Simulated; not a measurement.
# How long does r²SCAN take for Ti2O3?

The system is a crystal of composition Ti2O3. A relaxation of cell and atoms at the r²SCAN level (20 atoms, 9×9×4 k mesh) needed 43 s, on 8 threads of an AMD EPYC 9R45 (Zen 5).

Starting cell: 20 atoms, space group P-31c, edges of 5.151, 5.151 and 9.477 Å, angles of 90°, 90° and 120°, 10.89 Å³ per atom. Relaxations of cell and atoms, computed with an electronic-structure code. Settings: a 9×9×4 k mesh; no spin polarisation.
- PBE (plane waves to 420 eV with PAW (an earlier set); also fields on a grid): 95 s on 8 threads of an AMD EPYC 7R43 (Zen 3); relaxed volume 10.92 Å³/atom, no gap
- PBEsol (plane waves to 420 eV with PAW (an earlier set); also fields on a grid): 90 s on 8 threads of an AMD EPYC 7R43 (Zen 3); relaxed volume 10.53 Å³/atom, no gap
- r²SCAN (plane waves to 500 eV with PAW (an earlier set)): 43 s on 8 threads of an AMD EPYC 9R45 (Zen 5); relaxed volume 10.72 Å³/atom, no gap

No ratio to PBE is drawn for r²SCAN, since the runs differ in hardware and settings.

The r²SCAN run was launched with `dft run input.yaml --threads 8 --pin off --max-ram 22528MiB --backend cpu --events-out ev --progress --plain --runs-dir out`.

Each time is the wall time of a single run on a shared host, where other jobs can slow it. The times of the program are those of a development build of December 2026. Results belong to these settings; their convergence is not shown here.
